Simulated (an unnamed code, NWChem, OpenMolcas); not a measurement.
# What PBE and CCSD(T) cost for C2H5BClF

C2H5BClF (SMILES BC(F)CCl) has 10 atoms, and is taken here as neutral and with spin multiplicity 1. A run at the CCSD(T)/def2-SVP level (99 basis functions) needed 32 s in the unnamed code, on 1 thread of an Arm Neoverse V2.

Neighbour distances include: C–Cl 1.78 Å, C–F 1.39 Å, C–C 1.51 Å, B–C 1.56 Å. Single points, run with the unnamed code. Settings: def2-SVP (99 functions). Each one ran with 1 thread of an Arm Neoverse V2.

| Method | Energy (hartree) | Correlation energy (hartree) | HOMO–LUMO gap (eV) | Wall time | Notes |
| --- | --- | --- | --- | --- | --- |
| PBE | −663.33184 | – | 3.80 | 6.3 s |  |
| revPBE | −663.61942 | – | 3.89 | 6.3 s |  |
| r²SCAN | −663.63133 | – | 4.56 | 13 s |  |
| HF | −661.93312 | – | 13.42 | 2.8 s |  |
| B3LYP | −663.79284 | – | 5.77 | 8.7 s |  |
| HSE06 | −663.37657 | – | 5.51 | 9.0 s |  |
| ωB97M-V | −663.66444 | – | 10.66 | 80 s |  |
| B2PLYP | −663.42384 | – | – | 13 s | 9 frozen orbitals |
| MP2 | −662.60734 | −0.67421 | – | 3.6 s | 9 frozen orbitals |
| RPA@PBE | −662.99346 | −1.09915 | – | 13 s | 9 frozen orbitals |
| CCSD(T) | −662.67793 | −0.74481 | – | 32 s | 9 frozen orbitals |

On like hardware and at like settings, B2PLYP took about 2.0 times as long as PBE, MP2 about 0.57 times and RPA@PBE about 2.0 times. A ratio under one can come from fewer iterations or a quieter host. No ratio to PBE is drawn for r²SCAN or CCSD(T), since the runs differ in settings. MP2 gives 91 % of the correlation energy of CCSD(T).

The geometry is the same as above. Single points, run with OpenMolcas 26.06. Settings: def2-SVP (99 functions). Hardware for each run: 1 thread of an AMD EPYC 7R43 (Zen 3).

| Method | Energy (hartree) | Correlation energy (hartree) | HOMO–LUMO gap (eV) | Dipole (D) | Notes |
| --- | --- | --- | --- | --- | --- |
| PBE | −663.33185 | – | 3.80 | 2.19 | also forces |
| r²SCAN | −663.63133 | – | 4.56 | 2.48 | also forces |
| HF | −661.93312 | – | 13.42 | 3.02 | also forces |
| PBE0 | −663.39497 | – | 6.31 | 2.49 | also forces |
| B2PLYP | −663.42384 | – | – | – | 9 frozen orbitals |
| MP2 | −662.60734 | −0.67421 | – | – | 9 frozen orbitals |
| CCSD(T) | −662.67793 | −0.74481 | – | – | 9 frozen orbitals; Cholesky decomposition |

The geometry is the same as above. Single points, run with NWChem 7.3.0. Settings: def2-SVP (99 functions). Each run used 1 thread of an Intel Xeon Platinum 8488C (Sapphire Rapids).

| Method | Energy (hartree) | Correlation energy (hartree) | HOMO–LUMO gap (eV) | Dipole (D) | Notes |
| --- | --- | --- | --- | --- | --- |
| PBE | −663.33184 | – | – | – | also forces |
| HF | −661.93312 | – | 13.42 | 3.02 | also forces |
| PBE0 | −663.39497 | – | 6.31 | 2.49 | also forces |
| MP2 | −662.60734 | −0.67421 | – | – | 9 frozen orbitals; also forces |
| CCSD(T) | −662.67793 | −0.74481 | – | – | 9 frozen orbitals |

At the same numerical settings on the same kind of machine, PBE0 took about as long as PBE. No ratio to PBE is drawn for MP2 or CCSD(T), since the runs differ in settings. MP2 gives 91 % of the correlation energy of CCSD(T).

The CCSD(T) (unnamed code) run was launched with `dft run run.yaml --threads 1 --pin off --max-ram 3480MiB --events-out events.jsonl --progress --plain --runs-dir runs`.

Each time is the wall time of a single run on a host shared with other jobs, which makes it rough. The unnamed code was a development build of December 2026, and later builds may differ in speed. Unless noted, its times include a search for a lower state from other starts. Results belong to these settings; their convergence is not shown here.
